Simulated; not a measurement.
Timings for CuBO2: PBE, PBE0 and more

CuBO2 has 4 atoms, and is taken here as neutral and with spin multiplicity 3, which need not be its ground state. A run at the PBE0-D4/def2-SVPD level (100 basis functions) finished in 5.0 s, on 4 threads of an Arm Neoverse V2. Every run below took under a minute.

Neighbour distances: Cu–O 1.81 Å, B–O 1.22 to 1.30 Å. Single points, run with an electronic-structure code. Settings: unrestricted. Each one ran with 4 threads of an Arm Neoverse V2.

Method     Basis                      Energy (hartree)  Wall time  Notes
LDA        def2-TZVPPD                −1811.81916       9.7 s
PBE-D4     def2-TZVPPD                −1815.49045       17 s
r²SCAN-D4  def2-TZVPPD                −1815.82631       41 s
B3LYP-D4   def2-TZVPPD                −1815.97775       12 s
PBE0-D4    def2-SVPD (100 functions)  −1815.04747       5.0 s
ωB97M-V    def2-TZVPPD                −1815.77928       39 s
B2PLYP     def2-TZVPPD                −1815.51738       19 s       12 frozen orbitals

No ratio to PBE-D4/def2-TZVPPD is drawn for the higher levels, because of different settings or searches for a lower state.

The PBE0-D4/def2-SVPD run was launched with:
    dft run input.yaml --threads 4 --pin off --max-ram 10240MiB --backend cpu --events-out ev --progress --plain --runs-dir out

Times are wall-clock times, each measured once on a shared host, where other jobs can slow it. The times of the program are those of a development build of December 2026. Unless noted, its times include a search for a lower state from other starts. Results belong to these settings; their convergence is not shown here.
